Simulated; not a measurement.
# Timings for C3H9As: PBE, CCSD(T) and more

C3H9As has 13 atoms, and is taken here with a charge of +1 and with spin multiplicity 2. A run at the CCSD(T)/def2-SVP level (119 basis functions) finished in 6.2 min, on 1 thread of an Arm Neoverse V1.

Neighbour distances: C–As 1.96 Å, C–H 1.09 Å. Single points, run with an electronic-structure code. Settings: unrestricted. Hardware for each run: 1 thread of an Arm Neoverse V1.

| Method | Basis | Energy (hartree) | Correlation energy (hartree) | Wall time | Notes |
| --- | --- | --- | --- | --- | --- |
| PBE | def2-SVP (119 functions) | −2354.42049 | – | 20 s |  |
| SVWN5 | def2-SVP (119 functions) | −2350.49411 | – | 12 s |  |
| r²SCAN | def2-SVP (119 functions) | −2354.85144 | – | 39 s |  |
| HF | def2-SVP (119 functions) | −2352.39492 | – | 9.6 s |  |
| B3LYP | 6-31G* (98 functions) | −2355.05983 | – | 22 s |  |
| PBE0 | def2-SVP (119 functions) | −2354.51399 | – | 25 s |  |
| MP2 | def2-SVP (119 functions) | −2353.04694 | −0.65203 | 11 s | 12 frozen orbitals |
| CCSD(T) | def2-SVP (119 functions) | −2353.11860 | −0.72369 | 6.2 min | 12 frozen orbitals |

No ratio to PBE/def2-SVP is drawn for the higher levels, because of different settings or searches for a lower state. MP2/def2-SVP gives 90 % of the correlation energy of CCSD(T)/def2-SVP.

The CCSD(T)/def2-SVP run was launched with `dft run run.yaml --threads 1 --pin off --max-ram 3480MiB --events-out events.jsonl --progress --plain --runs-dir runs`.

Times are wall-clock times, each measured once on a host shared with other jobs, which makes it rough. The times of the program are those of a development build of December 2026. Unless noted, its times include a search for a lower state from other starts. The results hold for the settings shown, and need not be converged.
